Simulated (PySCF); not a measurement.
# What KT2 and PBE0 cost for C4H8N2Si2

C4H8N2Si2 (SMILES CC#C[SiH2][SiH](N)C#N) has 16 atoms, and is taken here as neutral and with spin multiplicity 1. An NMR calculation at the PBE0/pcSseg-1 level (190 basis functions) took 32 s in PySCF, on 1 thread of an Arm Neoverse V1. Every run below took under a minute.

Neighbour distances include: Si–Si 2.31 Å, Si–N 1.72 Å, Si–C 1.85 to 1.88 Å, C–N 1.15 Å. NMR calculation with field gradients, computed with PySCF 2.14.0 (with in-house routines). Settings: pcSseg-1 (190 functions); density fitting. PBE0 took 32 s on 1 thread of an Arm Neoverse V1. Result: mean C shielding 105.2 ppm, mean H shielding 28.97 ppm, HOMO–LUMO gap 6.88 eV.

Another geometry was used too. Neighbour distances include: Si–Si 2.31 Å, Si–N 1.72 Å, Si–C 1.84 to 1.87 Å, C–N 1.15 Å. NMR calculation, run with PySCF 2.14.0 (with in-house routines). Settings: pcSseg-1 (190 functions); density fitting; continuum solvent, acetone. KT2 took 18 s on 1 thread of an AMD EPYC 7B13 (Zen 3). Result: mean C shielding 110.7 ppm, mean H shielding 28.67 ppm, HOMO–LUMO gap 4.28 eV.

Times are wall-clock times, each measured once on a host shared with other jobs, which makes it rough. Results belong to these settings; their convergence is not shown here.
